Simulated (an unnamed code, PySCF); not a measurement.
# The cost of calculations on C5H6S3

C5H6S3 (SMILES CCc1csc(=S)s1) has 14 atoms, and is taken here as neutral and with spin multiplicity 1. A run at the CCSD(T)/def2-SVP level (154 basis functions) finished in 41 s in the unnamed code, on 4 threads of an Arm Neoverse V1.

Neighbour distances: C–S 1.64 to 1.77 Å, C–C 1.36 to 1.52 Å, C–H 1.09 to 1.11 Å. Single points, run with the unnamed code. Hardware for each run: 4 threads of an Arm Neoverse V1.

| Method | Basis | Energy (hartree) | Correlation energy (hartree) | Wall time | Notes |
| --- | --- | --- | --- | --- | --- |
| MP2 | def2-TZVPP (365 functions) | −1386.84320 | −1.34112 | 16 s | 20 frozen orbitals |
| CCSD(T) | def2-SVP (154 functions) | −1386.05053 | −1.18218 | 41 s | 20 frozen orbitals |

No ratio is drawn from the two times, since the runs differ in settings.

Another geometry was used too. Neighbour distances: C–S 1.63 to 1.75 Å, C–C 1.34 to 1.53 Å, C–H 1.07 to 1.09 Å. NMR calculation, computed with PySCF 2.14.0 (with in-house routines). Settings: pcSseg-1 (187 functions); density fitting; PBE0. Result: mean C shielding 75.1 ppm, mean H shielding 29.23 ppm, HOMO–LUMO gap 4.47 eV.

Neighbour distances: C–S 1.63 to 1.75 Å, C–C 1.34 to 1.53 Å, C–H 1.07 to 1.09 Å. Single point, run with the unnamed code. Settings: def2-SVP (154 functions); no search from other starts. r²SCAN-D4 took 2.7 s on 4 threads of an Arm Neoverse V1. Result: energy −1388.00843 hartree.

The CCSD(T)/def2-SVP run was launched with `dft run input.yaml --threads 4 --pin off --max-ram 7830MiB --events-out events.jsonl --progress --plain --runs-dir runs`.

Times are wall-clock times, each measured once on a host shared with other jobs, which makes it rough. The unnamed code was a development build of December 2026, and later builds may differ in speed. Unless noted, its times include a search for a lower state from other starts. Results belong to these settings; their convergence is not shown here.
